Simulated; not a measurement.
GeSiNH6F at 2 levels of theory: results, times and hardware

GeSiNH6F has 10 atoms, and is taken here with a charge of +1 and with spin multiplicity 2. A run at the PBE0/def2-TZVPD level (228 basis functions) needed 18 s, on 2 threads of an Arm Neoverse V2. Every run below took under a minute.

Neighbour distances include: Ge–N 1.86 Å, Si–F 1.63 Å, Si–N 1.72 Å, Ge–H 1.54 Å. Single point, run with an electronic-structure code. Settings: def2-TZVPD (228 functions); unrestricted. PBE0 took 18 s on 2 threads of an Arm Neoverse V2. Result: energy −2523.96275 hartree.

Another geometry was used too. Neighbour distances include: Ge–N 1.85 Å, Si–F 1.60 Å, Si–N 1.70 Å, Ge–H 1.53 to 1.54 Å. Single point with forces, run with an electronic-structure code. Settings: def2-SVPD (153 functions); restricted open-shell; scalar-relativistic. PBEsol took 6.5 s on 4 threads of an Intel Xeon Platinum 8581C (Emerald Rapids). Result: energy −2538.55054 hartree.

The PBE0/def2-TZVPD run was launched with:
    dft run input.yaml --threads 2 --pin off --max-ram 4350MiB --events-out events.jsonl --progress --plain --runs-dir runs

Each time is the wall time of a single run on a host shared with other jobs, which makes it rough. The program was a development build of December 2026, and later builds may differ in speed. Unless noted, its times include a search for a lower state from other starts. The results hold for the settings shown, and need not be converged.
